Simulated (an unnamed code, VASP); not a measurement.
The cost of calculations on BaTl2Br4

The system is a crystal of composition BaTl2Br4. A relaxation of cell and atoms at the r²SCAN+rVV10 level (7 atoms, 4×4×4 k mesh) took 1.8 min in the unnamed code, on 4 threads of an Arm Neoverse V1.

Starting cell: 7 atoms, space group I-4, edges of 6.833 Å, angles of 109.1°, 109.1° and 110.3°, 35.08 Å³ per atom. Relaxation of cell and atoms, run with the unnamed code. Settings: plane waves to 500 eV with PAW; a 4×4×4 k mesh; no spin polarisation. r²SCAN+rVV10 took 1.8 min on 4 threads of an Arm Neoverse V1. Result: relaxed volume 35.44 Å³/atom, gap 2.47 eV.

The cell is the same as at the start above. Single point with forces and stress, computed with VASP 6.6.1. Settings: plane waves to 500 eV with PAW (Ba_sv, Br, Tl_d); a 4×4×4 k mesh; no spin polarisation; PBEsol with 1 MPI rank on an Intel Xeon. Result: gap 2.06 eV, pressure 0.2 GPa, largest force 0.039 eV/Å.

The r²SCAN+rVV10 run was launched with:
    dft run input.yaml --threads 4 --pin off --max-ram 4608MiB --backend cpu --events-out ev --progress --plain --runs-dir out

Times are wall-clock times, each measured once on a shared host, where other jobs can slow it. The unnamed code was a development build of December 2026, and later builds may differ in speed. Gaps are read on the k mesh, which can miss the band edges. The results hold for the settings shown, and need not be converged.
